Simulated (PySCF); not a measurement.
# How long does PBE0 take for C4H6O2?

C4H6O2 (SMILES CC(=O)C1CO1) has 12 atoms, and is taken here as neutral and with spin multiplicity 1. An NMR calculation at the PBE0/pcSseg-1 level (132 basis functions) needed 11 s in PySCF, on 1 thread of an Arm Neoverse V1. Every run below took under a minute.

Neighbour distances: C–O 1.21 to 1.41 Å, C–C 1.47 to 1.50 Å, C–H 1.10 Å. NMR calculations, run with PySCF 2.14.0 (with in-house routines). Settings: pcSseg-1 (132 functions); density fitting. Each one ran with 1 thread of an Arm Neoverse V1.

| Method | Mean C shielding (ppm) | Mean H shielding (ppm) | HOMO–LUMO gap (eV) | Wall time | Notes |
| --- | --- | --- | --- | --- | --- |
| PBE0 | 100.5 | 28.89 | 6.63 | 11 s |  |
| WP04 | 84.5 | 28.97 | 5.51 | 13 s | continuum solvent, chloroform; also field gradients |

No ratio is drawn from the two times, since the runs differ in settings.

Each time is the wall time of a single run on a shared host, where other jobs can slow it. The results hold for the settings shown, and need not be converged.
